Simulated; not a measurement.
# What r²SCAN and CCSD(T) cost for CH4BF2In

CH4BF2In has 9 atoms, and is taken here as neutral and with spin multiplicity 1. A run at the CCSD(T)/def2-SVP level (102 basis functions) needed 39 s, on 2 threads of an Intel Xeon at 2.5 GHz (Skylake/Cascade Lake).

Neighbour distances include: In–F 2.18 Å, In–C 2.07 Å, B–F 1.52 Å, C–H 1.11 Å. Single points, computed with an electronic-structure code. Settings: core potential. Hardware for each run: 2 threads of an Intel Xeon at 2.5 GHz (Skylake/Cascade Lake).
- PBE0 (def2-TZVPD, 246 functions; also forces): 23 s; energy −455.02196 hartree, HOMO–LUMO gap 3.62 eV, dipole 2.93 D
- MP2 (def2-TZVPP, 230 functions; 8 frozen orbitals): 22 s; energy −454.15359 hartree, correlation energy −1.07742 hartree
- CCSD(T) (def2-SVP, 102 functions; 8 frozen orbitals): 39 s; energy −453.50365 hartree, correlation energy −0.75764 hartree

No ratio to PBE0/def2-TZVPD is drawn for MP2/def2-TZVPP or CCSD(T)/def2-SVP, since the runs differ in settings.

Another geometry was used too. Neighbour distances include: In–F 2.36 Å, In–C 2.23 Å, B–F 1.50 Å, C–H 1.10 Å. Single point, computed with an electronic-structure code. Settings: def2-SVP (102 functions); no search from other starts; core potential. r²SCAN-D4 took 2.8 s on 2 threads of an Intel Xeon at 2.5 GHz (Skylake/Cascade Lake). Result: energy −454.90398 hartree.

The CCSD(T)/def2-SVP run was launched with `dft run input.yaml --threads 2 --pin off --max-ram 4350MiB --events-out events.jsonl --progress --plain --runs-dir runs`.

Times are wall-clock times, each measured once on a host shared with other jobs, which makes it rough. The program was a development build of December 2026, and later builds may differ in speed. Unless noted, its times include a search for a lower state from other starts. The results hold for the settings shown, and need not be converged.
